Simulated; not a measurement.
# BSiH3F at 2 levels of theory: results, times and hardware

BSiH3F (SMILES F[BH2-][SiH]) has 6 atoms, and is taken here with a charge of −1 and with spin multiplicity 3, which need not be its ground state. A run at the r²SCAN-D4/def2-SVPD level (91 basis functions) needed 2.7 s, on 1 thread of an Arm Neoverse V2. Every run below took under ten seconds.

Neighbour distances: B–Si 1.96 Å, B–F 1.44 Å, Si–H 1.49 Å, B–H 1.23 Å. Single points, computed with an electronic-structure code. Settings: unrestricted. Hardware for each run: 1 thread of an Arm Neoverse V2.

| Method | Basis | Energy (hartree) | Wall time | Notes |
| --- | --- | --- | --- | --- |
| r²SCAN-D4 | def2-SVPD (91 functions) | −415.71614 | 2.7 s | no search from other starts |
| HF | STO-3G (22 functions) | −409.55782 | 0.10 s |  |

No cost ratio is given, since the runs differ in settings.

The r²SCAN-D4/def2-SVPD run was launched with `dft run input.yaml --threads 1 --pin off --max-ram 2610MiB --events-out events.jsonl --progress --plain --runs-dir runs`.

Each time is the wall time of a single run on a shared host, where other jobs can slow it. The times of the program are those of a development build of December 2026. Unless noted, its times include a search for a lower state from other starts. The results hold for the settings shown, and need not be converged.
